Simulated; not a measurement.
The cost of calculations on BSiNH5F

BSiNH5F (SMILES BN[SiH2]F) has 9 atoms, and is taken here as neutral and with spin multiplicity 1. A run at the CCSD(T)/def2-TZVPP level (205 basis functions) took 65 s, on 2 threads of an Arm Neoverse V2. Every run below took under five minutes.

Neighbour distances include: Si–F 1.60 Å, Si–N 1.73 Å, B–N 1.40 Å, Si–H 1.48 Å. Single points, run with an electronic-structure code. Each one ran with 2 threads of an Arm Neoverse V2.

Method     Basis                       Energy (hartree)  Correlation energy (hartree)  HOMO–LUMO gap (eV)  Dipole (D)  Wall time  Notes
BLYP-D4    def2-TZVPP (205 functions)  −472.11577        –                             6.30                –           1.9 s
revPBE-D4  def2-TZVPP (205 functions)  −472.03838        –                             6.29                –           1.8 s
B97M-V     def2-TZVPP (205 functions)  −472.04070        –                             6.90                –           7.5 s
r²SCAN-D4  def2-TZVPP (205 functions)  −472.03352        –                             6.94                1.53        4.1 s      also forces
BHLYP-D4   def2-TZVPP (205 functions)  −472.08454        –                             10.96               –           2.5 s
HSE06-D4   def2-TZVPP (205 functions)  −471.81514        –                             7.83                –           2.6 s
PBE0-D4    def2-TZVPP (205 functions)  −471.83118        –                             8.62                –           2.3 s
PBE-QIDH   def2-TZVPP (205 functions)  −471.72421        –                             –                   –           4.8 s      8 frozen orbitals
MP2        def2-QZVPP (391 functions)  −471.39766        −0.74049                      –                   –           18 s       8 frozen orbitals
RPA@PBE    def2-TZVPP (205 functions)  −471.72407        −1.13498                      –                   –           4.3 s      8 frozen orbitals
CCSD(T)    def2-TZVPP (205 functions)  −471.38087        −0.74228                      –                   –           65 s       8 frozen orbitals

At the same numerical settings on the same kind of machine, PBE-QIDH/def2-TZVPP took about 2.4 times as long as BLYP-D4/def2-TZVPP, RPA@PBE/def2-TZVPP about 2.2 times and CCSD(T)/def2-TZVPP about 33 times. No ratio to BLYP-D4/def2-TZVPP is drawn for r²SCAN-D4/def2-TZVPP or MP2/def2-QZVPP, since the runs differ in settings.

The CCSD(T)/def2-TZVPP run was launched with:
    dft run in.yaml --threads 2 --pin off --events-out ev --progress --plain --max-ram 4352MiB

Each time is the wall time of a single run on a host shared with other jobs, which makes it rough. The times of the program are those of a development build of December 2026. Unless noted, its times include a search for a lower state from other starts. The results hold for the settings shown, and need not be converged.
